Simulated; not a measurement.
# How long does CCSD(T) take for C2H3NS?

C2H3NS has 7 atoms, and is taken here with a charge of +1 and with spin multiplicity 2. A run at the CCSD(T)/def2-TZVPP level (177 basis functions) needed 2.6 min, on 2 threads of an Arm Neoverse V1. Every run below took under five minutes.

Neighbour distances: C–S 1.68 to 1.81 Å, C–N 1.16 Å, C–H 1.09 Å. Single points, computed with an electronic-structure code. Settings: unrestricted. Hardware for each run: 2 threads of an Arm Neoverse V1.

| Method | Basis | Energy (hartree) | Correlation energy (hartree) | Wall time | Notes |
| --- | --- | --- | --- | --- | --- |
| PBE-D4 | def2-TZVPP (177 functions) | −530.31061 | – | 3.9 s |  |
| r²SCAN-D4 | def2-TZVPP (177 functions) | −530.53453 | – | 6.5 s |  |
| B3LYP-D4 | def2-TZVPP (177 functions) | −530.66261 | – | 4.6 s |  |
| PBE0-D4 | def2-TZVPP (177 functions) | −530.33950 | – | 4.6 s |  |
| ωB97M-V | def2-TZVPP (177 functions) | −530.56090 | – | 14 s |  |
| B2PLYP | def2-TZVPP (177 functions) | −530.39969 | – | 8.0 s | 8 frozen orbitals |
| MP2 | def2-QZVPP (331 functions) | −529.86123 | −0.66736 | 33 s | 8 frozen orbitals |
| CCSD(T) | def2-TZVPP (177 functions) | −529.88436 | −0.70723 | 2.6 min | 8 frozen orbitals |

No ratio to PBE-D4/def2-TZVPP is drawn for the higher levels, because of different settings or searches for a lower state. ⟨S²⟩ of the unrestricted determinant reaches 0.99, against 0.75 for a pure spin state.

The CCSD(T)/def2-TZVPP run was launched with `dft run in.yaml --threads 2 --pin off --events-out ev --progress --plain --max-ram 4352MiB`.

Times are wall-clock times, each measured once on a host shared with other jobs, which makes it rough. The times of the program are those of a development build of December 2026. Unless noted, its times include a search for a lower state from other starts. Results belong to these settings; their convergence is not shown here.
